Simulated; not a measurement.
C4H11AlSi at 2 levels of theory: results, times and hardware

C4H11AlSi has 17 atoms, and is taken here as neutral and with spin multiplicity 1. A run at the r²SCAN-D4/def2-SVP level (147 basis functions) needed 2.3 s, on 4 threads of an Arm Neoverse V1. Every run below took under ten seconds.

Neighbour distances include: Si–C 1.89 to 1.90 Å, Al–C 2.01 to 2.44 Å, C–C 1.33 to 1.55 Å, Si–H 1.47 Å. Single points, run with an electronic-structure code. Each one ran with 4 threads of an Arm Neoverse V1.

Method     Basis                     Energy (hartree)  Wall time  Notes
r²SCAN-D4  def2-SVP (147 functions)  −690.49009        2.3 s      no search from other starts
HF         STO-3G (49 functions)     −680.62919        0.22 s

No cost ratio is given, since the runs differ in settings.

The r²SCAN-D4/def2-SVP run was launched with:
    dft run input.yaml --threads 4 --pin off --max-ram 7830MiB --events-out events.jsonl --progress --plain --runs-dir runs

Times are wall-clock times, each measured once on a host shared with other jobs, which makes it rough. The program was a development build of December 2026, and later builds may differ in speed. Unless noted, its times include a search for a lower state from other starts. Results belong to these settings; their convergence is not shown here.
